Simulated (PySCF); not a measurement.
# The cost of calculations on C3H4NS

C3H4NS (SMILES CSC=C=[N-]) has 9 atoms, and is taken here with a charge of −1 and with spin multiplicity 1. An NMR calculation at the PBE0/pcSseg-1 level (112 basis functions) needed 5.8 s in PySCF, on 1 thread of an Arm Neoverse V1. Every run below took under ten seconds.

Neighbour distances: C–S 1.73 to 1.84 Å, C–N 1.18 Å, C–C 1.39 Å, C–H 1.09 to 1.10 Å. NMR calculation, run with PySCF 2.14.0 (with in-house routines). Settings: pcSseg-1 (112 functions); density fitting. PBE0 took 5.8 s on 1 thread of an Arm Neoverse V1. Result: mean C shielding 124.5 ppm, mean H shielding 30.10 ppm, HOMO–LUMO gap 5.40 eV.

The geometry is the same as above. Single point, run with PySCF 2.14.0 (with in-house routines). Settings: ma-def2-TZVP (205 functions); density fitting. ωB97X-D3(BJ) took 9.0 s on 1 thread of an Arm Neoverse V1. Result: energy −569.83188 hartree, HOMO–LUMO gap 6.63 eV.

Each time is the wall time of a single run on a shared host, where other jobs can slow it. The results hold for the settings shown, and need not be converged.
